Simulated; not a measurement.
# The cost of calculations on BSi32C32

The system is a supercell of composition BSi32C32 with a charge of −1 per cell. A run at the HSE06 level (65 atoms, 1×1×1 shifted k mesh) took 96 s, on 7 threads of an Arm Neoverse V2. Every run below took under five minutes.

Cell: 65 atoms, edges of 8.714 Å, angles of 90°, 10.18 Å³ per atom. Single point with forces, populations and analysis of states, computed with an electronic-structure code. Settings: plane waves to 420 eV with PAW; a 1×1×1 shifted k mesh; no spin polarisation; symmetry off. HSE06 took 96 s on 7 threads of an Arm Neoverse V2. Result: largest force 0.277 eV/Å.

At one k point in this cell, the results of HSE06 may be off.

Starting cell: 65 atoms, edges of 8.714 Å, angles of 90°, 10.18 Å³ per atom. Its atoms' positions may differ from those above. Relaxation of the atoms, run with an electronic-structure code. Further output: populations. Settings: plane waves to 420 eV with PAW; a 1×1×1 shifted k mesh; no spin polarisation; symmetry off. PBEsol took 28 s on 7 threads of an Arm Neoverse V2. Result: gap 1.01 eV.

Each time is the wall time of a single run on a host shared with other jobs, which makes it rough. The times of the program are those of a development build of December 2026. Gaps lie between the cell's highest filled and lowest empty level on the k mesh. The 1×1×1 mesh is coarse, and a denser one would cost more. Results belong to these settings; their convergence is not shown here.
